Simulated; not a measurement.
C4H7N3S: results and run times by method

C4H7N3S (SMILES CSc1n[nH]cc1N) has 15 atoms, and is taken here as neutral and with spin multiplicity 1. A run at the CCSD(T)/def2-SVP level (151 basis functions) took 29 s, on 4 threads of an Intel Xeon Platinum 8259CL (Cascade Lake). Every run below took under a minute.

Neighbour distances include: C–S 1.77 to 1.83 Å, N–N 1.33 Å, C–N 1.34 to 1.39 Å, C–C 1.39 to 1.43 Å. Single points, run with an electronic-structure code. Each one ran with 4 threads of an Intel Xeon Platinum 8259CL (Cascade Lake).

Method   Basis                       Energy (hartree)  Correlation energy (hartree)  Wall time  Notes
MP2      def2-TZVPP (357 functions)  −717.96049        −1.44706                      12 s       12 frozen orbitals
CCSD(T)  def2-SVP (151 functions)    −717.27755        −1.26542                      29 s       12 frozen orbitals

No cost ratio is given, since the runs differ in settings.

Another geometry was used too. Neighbour distances include: C–S 1.75 to 1.81 Å, N–N 1.33 Å, C–N 1.32 to 1.39 Å, C–C 1.38 to 1.42 Å. Single point, computed with an electronic-structure code. Settings: def2-SVP (151 functions); no search from other starts. r²SCAN-D4 took 1.8 s on 4 threads of an Intel Xeon Platinum 8259CL (Cascade Lake). Result: energy −718.49469 hartree.

The CCSD(T)/def2-SVP run was launched with:
    dft run input.yaml --threads 4 --pin off --max-ram 7830MiB --events-out events.jsonl --progress --plain --runs-dir runs

Each time is the wall time of a single run on a shared host, where other jobs can slow it. The program was a development build of December 2026, and later builds may differ in speed. Unless noted, its times include a search for a lower state from other starts. The results hold for the settings shown, and need not be converged.
